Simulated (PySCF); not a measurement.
# Timings for C3LuN3: BP86, B3LYP and more

C3LuN3 has 7 atoms, and is taken here as neutral and with spin multiplicity 1. A run at the B3LYP level (117 basis functions) finished in 11 s in PySCF, on 2 threads of an Intel Xeon Platinum 8259CL (Cascade Lake), building on an earlier run. Every run below took under a minute.

Neighbour distances: Lu–C 2.29 Å, C–N 1.17 Å. Single points with forces, computed with PySCF 2.14.0. Settings: Lu lcecp-1-SVP with ECP60, C def2-SVP, N def2-SVP (117 functions); density fitting; 14 f electrons in the core, outside the multiplicity; started from an earlier run. Each one ran with 2 threads of an Intel Xeon Platinum 8259CL (Cascade Lake).

| Method | Energy (hartree) | HOMO–LUMO gap (eV) | Wall time |
| --- | --- | --- | --- |
| BP86 | −318.38834 | 4.00 | 14 s |
| r²SCAN | −318.19227 | 4.69 | 14 s |
| B3LYP | −318.35771 | 5.66 | 11 s |
| ωB97X | −318.26139 | 10.97 | 14 s |

No ratio to BP86 is drawn for r²SCAN, B3LYP or ωB97X, because of a start from an earlier run.

The B3LYP run was launched with `OMP_NUM_THREADS=2 python run.py`.

Each time is the wall time of a single run on a host shared with other jobs, which makes it rough. The results hold for the settings shown, and need not be converged.
